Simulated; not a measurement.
# Ba8ZrSn7O24 at 2 levels of theory: results, times and hardware

The system is a periodic cell of composition Ba8ZrSn7O24. A run at the HSE06 level (40 atoms, 1×1×1 shifted k mesh) needed 23 s, on one NVIDIA H100 GPU and 2 threads of an AMD EPYC 7R13 (Zen 3). Every run below took under a minute.

Cell: 40 atoms, edges of 8.258 Å, angles of 90°, 14.08 Å³ per atom. Single point with forces, populations and analysis of states, computed with an electronic-structure code. Settings: plane waves to 420 eV with PAW; a 1×1×1 shifted k mesh; no spin polarisation; symmetry off. HSE06 took 23 s on one NVIDIA H100 GPU and 2 threads of an AMD EPYC 7R13 (Zen 3). Result: gap 4.75 eV, largest force 0.190 eV/Å.

Starting cell: 40 atoms, edges of 8.258 Å, angles of 90°, 14.08 Å³ per atom. Its atoms' positions may differ from those above. Relaxation of the atoms and part of the cell, run with an electronic-structure code. Further output: populations and fields on a grid. Settings: plane waves to 420 eV with PAW; a 1×1×1 shifted k mesh; no spin polarisation; symmetry off. PBEsol took 23 s on one NVIDIA H100 GPU and 2 threads of an AMD EPYC 7R13 (Zen 3). Result: relaxed volume 14.08 Å³/atom, gap 3.01 eV.

The HSE06 run was launched with `dft run in.yaml --threads 2 --pin off --max-ram 30400MiB --runs-dir r --events-out ev --progress --plain --backend cuda --devices 0, --max-vram 18GiB`.

Each time is the wall time of a single run on a shared host, where other jobs can slow it. Other jobs may have used the GPU too. The times of the program are those of a development build of December 2026. Gaps are read on the k mesh, which can miss the band edges. The 1×1×1 mesh is coarse, and a denser one would cost more. The results hold for the settings shown, and need not be converged.
